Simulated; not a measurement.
# The cost of calculations on C4H2Br2O

C4H2Br2O (SMILES Brc1cocc1Br) has 9 atoms, and is taken here as neutral and with spin multiplicity 1. A run at the CCSD(T)/def2-SVP level (144 basis functions) finished in 51 s, on 2 threads of an Intel Xeon Platinum 8488C (Sapphire Rapids). Every run below took under a minute.

Neighbour distances: C–Br 1.86 Å, C–O 1.36 Å, C–C 1.37 to 1.44 Å, C–H 1.09 Å. Single points, computed with an electronic-structure code. Each run used 2 threads of an Intel Xeon Platinum 8488C (Sapphire Rapids).
- MP2 (def2-TZVPP, 279 functions; 23 frozen orbitals): 15 s; energy −5373.77612 hartree, correlation energy −1.41085 hartree
- CCSD(T) (def2-SVP, 144 functions; 23 frozen orbitals): 51 s; energy −5372.69164 hartree, correlation energy −1.21876 hartree

No ratio is drawn from the two times, since the runs differ in settings.

Another geometry was used too. Neighbour distances: C–Br 1.87 Å, C–O 1.34 Å, C–C 1.36 to 1.42 Å, C–H 1.07 Å. Single point, run with an electronic-structure code. Settings: def2-SVP (144 functions); no search from other starts. r²SCAN-D4 took 2.4 s on 2 threads of an Intel Xeon Platinum 8488C (Sapphire Rapids). Result: energy −5376.19575 hartree, HOMO–LUMO gap 4.98 eV.

The CCSD(T)/def2-SVP run was launched with `dft run input.yaml --threads 2 --pin off --max-ram 5220MiB --events-out events.jsonl --progress --plain --runs-dir runs`.

Times are wall-clock times, each measured once on a shared host, where other jobs can slow it. The program was a development build of December 2026, and later builds may differ in speed. Unless noted, its times include a search for a lower state from other starts. The results hold for the settings shown, and need not be converged.
